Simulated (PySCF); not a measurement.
# The cost of calculations on CH8OP

CH8OP (SMILES CO.[PH4+]) has 11 atoms, and is taken here with a charge of +1 and with spin multiplicity 1. An NMR calculation at the PBE0/pcSseg-2 level (227 basis functions) finished in 18 s in PySCF, on 1 thread of an Intel Xeon 6975P-C (Granite Rapids).

Neighbour distances: C–O 1.43 Å, P–H 1.40 to 1.41 Å, O–H 0.96 Å, C–H 1.10 Å. No bond of normal length joins PH4 and CH4O, which come within 2.41 Å. TDDFT calculation with polarisability, run with PySCF 2.14.0 (with in-house routines). Settings: def2-SVPD (131 functions); density fitting. CAM-B3LYP (6 singlets and 2 triplets) took 7.0 s on 1 thread of an AMD EPYC 9R45 (Zen 5). Result: lowest singlet excitation 7.25 eV, HOMO–LUMO gap 10.28 eV.

The geometry is the same as above. NMR calculation with field gradients, computed with PySCF 2.14.0 (with in-house routines). Settings: pcSseg-2 (227 functions); density fitting. PBE0 took 18 s on 1 thread of an Intel Xeon 6975P-C (Granite Rapids). Result: mean C shielding 128.9 ppm, mean H shielding 26.70 ppm, HOMO–LUMO gap 7.75 eV.

Each time is the wall time of a single run on a host shared with other jobs, which makes it rough. The results hold for the settings shown, and need not be converged.
